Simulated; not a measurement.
# C4H4NO: results and run times by method

C4H4NO (SMILES Oc1cc[n-]c1) has 10 atoms, and is taken here with a charge of −1 and with spin multiplicity 1. A run at the r²SCAN-D4/def2-SVPD level (155 basis functions) took 1.5 s, on 4 threads of an Arm Neoverse V2.

Neighbour distances include: C–O 1.42 Å, C–N 1.34 to 1.35 Å, C–C 1.38 to 1.40 Å, O–H 0.96 Å. Single points, run with an electronic-structure code. Hardware for each run: 4 threads of an Arm Neoverse V2.
- r²SCAN-D4 (def2-SVPD, 155 functions; no search from other starts): 1.5 s; energy −284.45087 hartree
- HF (STO-3G, 34 functions): 0.08 s; energy −279.34954 hartree

No cost ratio is given, since the runs differ in settings.

The r²SCAN-D4/def2-SVPD run was launched with `dft run input.yaml --threads 4 --pin off --max-ram 7830MiB --events-out events.jsonl --progress --plain --runs-dir runs`.

Times are wall-clock times, each measured once on a shared host, where other jobs can slow it. The program was a development build of December 2026, and later builds may differ in speed. Unless noted, its times include a search for a lower state from other starts. The results hold for the settings shown, and need not be converged.
